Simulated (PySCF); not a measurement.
# C2H10AlNO: results and run times by method

C2H10AlNO (SMILES CO[CH2][AlH2-][NH3+]) has 15 atoms, and is taken here as neutral and with spin multiplicity 1. A run at the B2PLYP/def2-TZVP level (221 basis functions) took 5.8 min in PySCF, on 1 thread of an Intel Xeon at 2.7 GHz. Every run below took under ten minutes.

Neighbour distances include: Al–N 2.05 Å, Al–C 2.05 Å, C–O 1.40 to 1.47 Å, Al–H 1.56 Å. Single points, run with PySCF 2.14.0. Each one ran with 1 thread of an Intel Xeon at 2.7 GHz.

| Method | Basis | Energy (hartree) | HOMO–LUMO gap (eV) | Dipole (D) | Wall time | Notes |
| --- | --- | --- | --- | --- | --- | --- |
| TPSS | 6-31G** (124 functions) | −454.67670 | 4.80 | 3.87 | 2.2 min | also forces |
| HF | def2-SVP (124 functions) | −452.54432 | 13.18 | 3.69 | 24 s | also forces |
| B3LYP | 6-31G* (99 functions) | −454.63472 | 6.17 | 3.82 | 69 s | Cartesian functions; also forces |
| PBE0 | def2-SVP (124 functions) | −454.03407 | 6.82 | 3.80 | 96 s | also forces |
| B2PLYP | def2-TZVP (221 functions) | −454.42135 | – | – | 5.8 min | 9 frozen orbitals |

On like hardware and at like settings, PBE0/def2-SVP took about 4.0 times as long as HF/def2-SVP. No ratio to HF/def2-SVP is drawn for B3LYP/6-31G* or B2PLYP/def2-TZVP, since the runs differ in settings.

The B2PLYP/def2-TZVP run was launched with `OMP_NUM_THREADS=1 python calc.py`.

Each time is the wall time of a single run on a host shared with other jobs, which makes it rough. The results hold for the settings shown, and need not be converged.
